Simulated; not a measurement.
# How long does HSE06 take for CH9B2NSi?

CH9B2NSi has 14 atoms, and is taken here with a charge of +1 and with spin multiplicity 2. A run at the HSE06/aug-pcseg-2 level (441 basis functions) needed 24 s, on 4 threads of an Intel Xeon Platinum 8581C (Emerald Rapids). Every run below took under a minute.

Neighbour distances include: B–Si 2.02 Å, B–N 1.39 Å, B–C 1.54 to 1.60 Å, Si–H 1.49 Å. Single points, run with an electronic-structure code. Settings: unrestricted. Each one ran with 4 threads of an Intel Xeon Platinum 8581C (Emerald Rapids).
- BHLYP (cc-pVDZ, 119 functions; also forces): 15 s; energy −437.04568 hartree
- HSE06 (aug-pcseg-2, 441 functions): 24 s; energy −436.87075 hartree
- r²SCANh (def2-mTZVPP, 153 functions): 6.0 s; energy −437.05716 hartree

No ratio to BHLYP/cc-pVDZ is drawn for HSE06/aug-pcseg-2 or r²SCANh/def2-mTZVPP, since the runs differ in settings.

The HSE06/aug-pcseg-2 run was launched with `dft run in.yaml --threads 4 --pin off --events-out ev --progress --plain --max-ram 10444MiB`.

Times are wall-clock times, each measured once on a shared host, where other jobs can slow it. The program was a development build of December 2026, and later builds may differ in speed. Unless noted, its times include a search for a lower state from other starts. The results hold for the settings shown, and need not be converged.
